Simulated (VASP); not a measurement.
# Ti8PtSi14 at 3 levels of theory: results, times and hardware

The system is a supercell of composition Ti8PtSi14. A run at the r²SCAN level (23 atoms, 5×3×3 k mesh) finished in 58 min in VASP, with 1 MPI rank on an Intel Xeon (Emerald Rapids).

Cell: 23 atoms, edges of 5.950, 9.814 and 9.568 Å, angles of 75.7°, 53.1° and 51.2°, 14.80 Å³ per atom. Single points with forces, stress and fields on a grid, computed with VASP 6.6.1. Settings: a 5×3×3 k mesh; no spin polarisation.

| Method | Basis | Gap (eV) | Pressure (GPa) | Largest force (eV/Å) | Wall time | Hardware |
| --- | --- | --- | --- | --- | --- | --- |
| LDA | PAW (Pt, Si, Ti_sv), 400 eV | none | −6.2 | 0.140 | 16 min | 1 MPI rank, AMD EPYC (Zen 5) |
| PBE | PAW (Pt, Si, Ti_sv), 400 eV | none | 0.7 | 0.008 | 16 min | 1 MPI rank, AMD EPYC (Zen 5) |
| r²SCAN | PAW (Pt, Si, Ti_sv), 440 eV | none | −0.9 | 0.109 | 58 min | 1 MPI rank, Intel Xeon (Emerald Rapids) |

No ratio to PBE is drawn for r²SCAN, since the runs differ in hardware and settings. The time of r²SCAN includes a first step with PBE, which took 20 min.

Each step of the r²SCAN run was launched with `mpirun -np 1 vasp_std > vasp.out`.

Each time is the wall time of a single run on a host shared with other jobs, which makes it rough. Results belong to these settings; their convergence is not shown here.
